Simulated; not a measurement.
# Timings for Sr13Ca14Ti27O81: r²SCAN and HSE06

The system is a periodic cell of composition Sr13Ca14Ti27O81. A run at the HSE06 level (135 atoms, 1×1×1 k mesh) took 88 s, on one NVIDIA GB300 GPU and 8 threads of an Arm Neoverse V2. Every run below took under five minutes.

Cell: 135 atoms, space group P1, edges of 11.577 Å, angles of 90°, 11.49 Å³ per atom. Single points with forces, populations and analysis of states, computed with an electronic-structure code. Settings: a 1×1×1 k mesh; no spin polarisation. Each run used one NVIDIA GB300 GPU and 8 threads of an Arm Neoverse V2.

| Method | Basis | Gap (eV) | Largest force (eV/Å) | Wall time |
| --- | --- | --- | --- | --- |
| r²SCAN | PAW, 500 eV | 2.57 | 0.249 | 8.2 s |
| HSE06 | PAW, 420 eV | 3.70 | 0.252 | 88 s |

No ratio is drawn from the two times, since the runs differ in settings.

The HSE06 run was launched with `dft run in.yaml --threads 8 --pin off --max-ram 118750MiB --runs-dir r --events-out ev --progress --plain --backend cuda --devices 0,`.

Times are wall-clock times, each measured once on a shared host, where other jobs can slow it. Other jobs may have used the GPU too. The program was a development build of December 2026, and later builds may differ in speed. Gaps are read on the k mesh, which can miss the band edges. Results belong to these settings; their convergence is not shown here.
